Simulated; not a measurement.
# How long does HSE06 take for Ga3AlP4?

The system is a crystal of composition Ga3AlP4. A run at the HSE06 level (8 atoms, 4×4×4 k mesh) needed 59 s, on one NVIDIA H100 GPU and 2 threads of an AMD EPYC 7R13 (Zen 3).

Cell: 8 atoms, space group I-42m, edges of 6.686 Å, angles of 131.8°, 131.8° and 70.5°, 20.33 Å³ per atom. Single points with forces, stress and bands on a path, computed with an electronic-structure code. Settings: no spin polarisation.

| Method | Basis | k mesh | Gap (eV) | Pressure (GPa) | Largest force (eV/Å) | Wall time | Hardware |
| --- | --- | --- | --- | --- | --- | --- | --- |
| PBE | PAW, 420 eV | 6×6×6 | 1.64 | 2.2 | 0.063 | 15 s | 2 threads, AMD EPYC 7R13 (Zen 3) |
| r²SCAN | PAW, 500 eV | 6×6×6 | 1.92 | 0.0 | 0.000 | 18 s | 2 threads, AMD EPYC 7R13 (Zen 3) |
| HSE06 | PAW, 420 eV | 4×4×4 | 2.29 | 0.5 | 0.042 | 59 s | 1 × NVIDIA H100 + 2 threads, AMD EPYC 7R13 (Zen 3) |
| PBE0 | PAW, 420 eV | 4×4×4 | 2.95 | 0.2 | 0.034 | 54 s | 1 × NVIDIA H100 + 2 threads, AMD EPYC 7R13 (Zen 3) |

No ratio to PBE is drawn for r²SCAN, HSE06 or PBE0, since the runs differ in hardware or settings.

Starting cell: 8 atoms, space group I-42m, edges of 6.745 Å, angles of 131.8°, 131.8° and 70.5°, 20.88 Å³ per atom. Relaxation of cell and atoms, computed with an electronic-structure code. Further output: fields on a grid. Settings: plane waves to 500 eV with PAW; a 6×6×6 k mesh; no spin polarisation. r²SCAN took 55 s on 2 threads of an AMD EPYC 7R13 (Zen 3). Result: relaxed volume 20.33 Å³/atom, gap 1.92 eV.

The r²SCAN (relaxation) run was launched with `dft run input.yaml --threads 2 --pin off --max-ram 18432MiB --backend cpu --events-out ev --progress --plain --runs-dir out`.

Times are wall-clock times, each measured once on a shared host, where other jobs can slow it. Other jobs may have used the GPU too. The program was a development build of December 2026, and later builds may differ in speed. Gaps are read on the k mesh, which can miss the band edges. Results belong to these settings; their convergence is not shown here.
